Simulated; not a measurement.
# The cost of calculations on TiNi

The system is a crystal of composition TiNi. A relaxation of cell and atoms at the r²SCAN level (2 atoms, 6×6×6 k mesh) took 20 s, on 1 thread of a virtual AMD Turin (Zen 5). Every run below took under a minute.

Starting cell: 2 atoms, space group Fm-3m, edges of 3.383 Å, angles of 60°, 13.69 Å³ per atom. Relaxations of cell and atoms, computed with an electronic-structure code. Settings: a 6×6×6 k mesh.
- PBE (plane waves to 420 eV with PAW; no spin polarisation): 3.4 s on 1 thread of an Arm Neoverse V2; relaxed volume 14.98 Å³/atom, no gap
- r²SCAN (plane waves to 500 eV with PAW; spin-polarised; also populations): 20 s on 1 thread of a virtual AMD Turin (Zen 5); relaxed volume 14.55 Å³/atom, no gap, net moment 0.07 μB

No ratio is drawn from the two times, since the runs differ in hardware and settings.

The r²SCAN run was launched with `dft run input.yaml --threads 1 --pin off --max-ram 3072MiB --backend cpu --events-out ev --progress --plain --runs-dir out`.

Times are wall-clock times, each measured once on a shared host, where other jobs can slow it. The program was a development build of December 2026, and later builds may differ in speed. Some runs may not have reached the lowest state. The results hold for the settings shown, and need not be converged.
